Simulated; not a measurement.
Ca31O33: results and run times by method

The system is a supercell of composition Ca31O33 with a charge of −1 per cell. A run at the HSE06 level (64 atoms, 1×1×1 shifted k mesh) finished in 23 s, on one NVIDIA GB200 GPU and 8 threads of an Arm Neoverse V2. Every run below took under a minute.

Cell: 64 atoms, edges of 9.535 Å, angles of 90°, 13.55 Å³ per atom. Single point with forces, populations and analysis of states, computed with an electronic-structure code. Settings: plane waves to 420 eV with PAW; a 1×1×1 shifted k mesh; spin-polarised; symmetry off. HSE06 took 23 s on one NVIDIA GB200 GPU and 8 threads of an Arm Neoverse V2. Result: gap 2.45 eV, largest force 0.353 eV/Å, net moment 3.00 μB.

Starting cell: 64 atoms, edges of 9.535 Å, angles of 90°, 13.55 Å³ per atom. Its atoms' positions may differ from those above. Relaxation of the atoms, run with an electronic-structure code. Further output: populations. Settings: plane waves to 420 eV with PAW; a 1×1×1 shifted k mesh; spin-polarised; symmetry off. PBEsol took 5.7 s on one NVIDIA GB200 GPU and 8 threads of an Arm Neoverse V2. Result: gap 1.06 eV, net moment 3.00 μB.

The HSE06 run was launched with:
    dft run in.yaml --threads 8 --pin off --max-ram 118750MiB --runs-dir r --events-out ev --progress --plain --backend cuda --devices 0, --max-vram 170GiB

Each time is the wall time of a single run on a shared host, where other jobs can slow it. Other jobs may have used the GPU too. The times of the program are those of a development build of December 2026. With spin, its times can include a search for a lower state. Gaps lie between the cell's highest filled and lowest empty level on the k mesh. The results hold for the settings shown, and need not be converged.
